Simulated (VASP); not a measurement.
The cost of calculations on NaPbSb

The system is a crystal of composition NaPbSb. A relaxation of cell and atoms at the r²SCAN level (6 atoms, 5×5×2 k mesh) took 2.0 h in VASP, with 1 MPI rank on an AMD EPYC (Zen 5).

Starting cell: 6 atoms, space group P6_3/mmc, edges of 4.616, 4.616 and 10.381 Å, angles of 90°, 90° and 120°, 31.92 Å³ per atom. Relaxation of cell and atoms, computed with VASP 6.6.1. Settings: plane waves to 550 eV with PAW (Na_pv, Pb_d, Sb); a 5×5×2 k mesh; no spin polarisation. r²SCAN took 2.0 h with 1 MPI rank on an AMD EPYC (Zen 5). Result: relaxed volume 30.03 Å³/atom, gap 0.12 eV.

The time of r²SCAN includes a first relaxation with PBE, which took 16 min.

Another cell: 6 atoms, space group P6_3/mmc, edges of 4.623, 4.623 and 10.397 Å, angles of 90°, 90° and 120°, 32.07 Å³ per atom. Single point with forces and stress, run with VASP 6.6.1. Settings: plane waves to 500 eV with PAW (Na_pv, Pb_d, Sb); an 8×8×4 k mesh; no spin polarisation. PBE took 4.0 min with 1 MPI rank on an AMD EPYC (Zen 5). Result: no gap, pressure 11.6 GPa.

Each step of the r²SCAN run was launched with:
    mpirun -np 1 vasp_std > vasp.out

Times are wall-clock times, each measured once on a shared host, where other jobs can slow it. Gaps are read on the k mesh, which can miss the band edges. The results hold for the settings shown, and need not be converged.
